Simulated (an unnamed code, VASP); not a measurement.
# How long does r²SCAN take for YNi2Ge2?

The system is a crystal of composition YNi2Ge2. A relaxation of cell and atoms at the r²SCAN level (5 atoms, 5×5×5 k mesh) took 60 s in the unnamed code, on 1 thread of an Arm Neoverse V1.

Starting cell: 5 atoms, space group I4/mmm, edges of 4.152, 4.152 and 5.661 Å, angles of 68.5°, 68.5° and 90°, 16.69 Å³ per atom. Relaxation of cell and atoms, computed with the unnamed code. Settings: plane waves to 500 eV with PAW; a 5×5×5 k mesh; no spin polarisation. r²SCAN took 60 s on 1 thread of an Arm Neoverse V1. Result: relaxed volume 15.91 Å³/atom, no gap.

Starting cell: 5 atoms, space group I4/mmm, edges of 5.633 Å, angles of 137.9°, 137.9° and 61.1°, 15.89 Å³ per atom. Relaxation of cell and atoms, run with VASP 6.6.1. Settings: plane waves to 600 eV with PAW (Ge_d, Ni, Y_sv); an 11×11×11 k mesh; no spin polarisation; PBEsol. Result: relaxed volume 15.62 Å³/atom, no gap.

The r²SCAN run was launched with `dft run input.yaml --threads 1 --pin off --max-ram 2560MiB --backend cpu --events-out ev --progress --plain --runs-dir out`.

Times are wall-clock times, each measured once on a shared host, where other jobs can slow it. The unnamed code was a development build of December 2026, and later builds may differ in speed. Results belong to these settings; their convergence is not shown here.
